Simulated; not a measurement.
# What PBE and r²SCAN cost for Sn3TeSe2

The system is a crystal of composition Sn3TeSe2. A run at the r²SCAN level (6 atoms, 8×8×8 k mesh) finished in 23 s, on 2 threads of an Arm Neoverse V2. Every run below took under a minute.

Cell: 6 atoms, space group I4/mmm, edges of 9.700 Å, angles of 154.1°, 154.1° and 37°, 29.03 Å³ per atom. Single points with forces and stress, computed with an electronic-structure code. Settings: an 8×8×8 k mesh; no spin polarisation. Each one ran with 2 threads of an Arm Neoverse V2.

| Method | Basis | Gap (eV) | Pressure (GPa) | Largest force (eV/Å) | Wall time | Notes |
| --- | --- | --- | --- | --- | --- | --- |
| PBE | PAW, 420 eV | none | 0.9 | 0.021 | 15 s | also bands on a path |
| r²SCAN | PAW, 500 eV | 0.16 | 0.0 | 0.004 | 23 s |  |

No ratio is drawn from the two times, since the runs differ in settings.

The r²SCAN run was launched with `dft run input.yaml --threads 2 --pin off --max-ram 3686MiB --backend cpu --events-out ev --progress --plain --runs-dir out`.

Times are wall-clock times, each measured once on a shared host, where other jobs can slow it. The times of the program are those of a development build of December 2026. Gaps are read on the k mesh, which can miss the band edges. Results belong to these settings; their convergence is not shown here.
